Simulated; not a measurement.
# How long does r²SCAN take for BSiH6Cl?

BSiH6Cl has 9 atoms, and is taken here as neutral and with spin multiplicity 1. A geometry optimisation at the r²SCAN/def2-SVP level (80 basis functions) took 22 s, on 2 threads of an Arm Neoverse V1. Every run below took under a minute.

Neighbour distances at the start include: B–Cl 1.76 Å, B–Si 1.97 Å, Si–H 1.49 to 1.50 Å, B–H 1.21 Å. No bond of normal length joins BSiH4Cl and H2, which come within 2.39 Å. Geometry optimisation, run with an electronic-structure code. Settings: def2-SVP (80 functions). r²SCAN took 22 s on 2 threads of an Arm Neoverse V1. Result: energy −777.78645 hartree, dipole 0.46 D.

Neighbour distances at the start include: B–Cl 1.76 Å, B–Si 1.97 Å, Si–H 1.51 Å, B–H 1.22 Å. No bond of normal length joins BSiH4Cl and H2, which come within 2.39 Å. Geometry optimisation, computed with an electronic-structure code. Settings: def2-SVP (80 functions). PBE-D4 took 33 s on 1 thread of an Arm Neoverse V1. Result: energy −777.46924 hartree, dipole 0.37 D.

The r²SCAN run was launched with `dft run input.yaml --threads 2 --pin off --max-ram 3072MiB --backend cpu --events-out ev --progress --plain --runs-dir out`.

Each time is the wall time of a single run on a host shared with other jobs, which makes it rough. The times of the program are those of a development build of December 2026. Unless noted, its times include a search for a lower state from other starts. Results belong to these settings; their convergence is not shown here.
